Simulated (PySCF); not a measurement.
# C6H11BO: results and run times by method

C6H11BO (SMILES C=CC(=O)CB(C)C) has 19 atoms, and is taken here as neutral and with spin multiplicity 1. An NMR calculation at the PBE0/pcSseg-1 level (191 basis functions) took 45 s in PySCF, on 1 thread of an Arm Neoverse N1.

Neighbour distances: C–O 1.21 Å, C–C 1.33 to 1.51 Å, B–C 1.57 to 1.60 Å, C–H 1.08 to 1.09 Å. NMR calculations with field gradients, computed with PySCF 2.14.0 (with in-house routines). Settings: pcSseg-1 (191 functions); density fitting. Each run used 1 thread of an Arm Neoverse N1.

| Method | Mean C shielding (ppm) | Mean H shielding (ppm) | HOMO–LUMO gap (eV) | Wall time | Notes |
| --- | --- | --- | --- | --- | --- |
| PBE0 | 92.3 | 28.84 | 5.38 | 45 s |  |
| X3LYP | 86.4 | 28.92 | 5.23 | 49 s | continuum solvent, chloroform |

No ratio is drawn from the two times, since the runs differ in settings.

Each time is the wall time of a single run on a shared host, where other jobs can slow it. Results belong to these settings; their convergence is not shown here.
